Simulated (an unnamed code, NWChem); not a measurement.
# How long does CCSD(T) take for CH7BSe?

CH7BSe (SMILES B[SeH].C) has 10 atoms, and is taken here as neutral and with spin multiplicity 1. A run at the CCSD(T)/aug-pcseg-1 level (145 basis functions) finished in 59 s in the unnamed code, on 1 thread of an Intel Xeon at 2.7 GHz.

Neighbour distances: B–Se 1.87 Å, Se–H 1.45 Å, C–H 1.08 Å, B–H 1.17 Å. No bond of normal length joins CH4 and BH3Se, which come within 3.17 Å. Single points, computed with the unnamed code. Settings: aug-pcseg-1 (145 functions). Hardware for each run: 1 thread of an Intel Xeon at 2.7 GHz.
- HSE06-D4: 4.5 s; energy −2468.05331 hartree
- ωB97X: 11 s; energy −2468.45018 hartree
- RPA@PBE (11 frozen orbitals): 9.3 s; energy −2466.82401 hartree, correlation energy −0.70269 hartree
- CCSD(T) (11 frozen orbitals): 59 s; energy −2466.60358 hartree, correlation energy −0.45239 hartree

On like hardware and at like settings, RPA@PBE took about 2.1 times as long as HSE06-D4. No ratio to HSE06-D4 is drawn for CCSD(T), since the runs differ in settings.

Another geometry was used too. Neighbour distances: B–Se 1.90 Å, Se–H 1.47 Å, C–H 1.09 Å, B–H 1.19 Å. No bond of normal length joins BH3Se and CH4, which come within 2.65 Å. Single point, run with NWChem 7.3.0. Settings: 6-31G*, r²SCAN-D3(BJ). Result: energy −2468.34503 hartree.

The CCSD(T)/aug-pcseg-1 run was launched with `dft run molecule.yaml --threads 1 --pin off --max-ram 2610MiB --events-out events.jsonl --progress --plain --runs-dir runs`.

Each time is the wall time of a single run on a shared host, where other jobs can slow it. The unnamed code was a development build of December 2026, and later builds may differ in speed. Unless noted, its times include a search for a lower state from other starts. The results hold for the settings shown, and need not be converged.
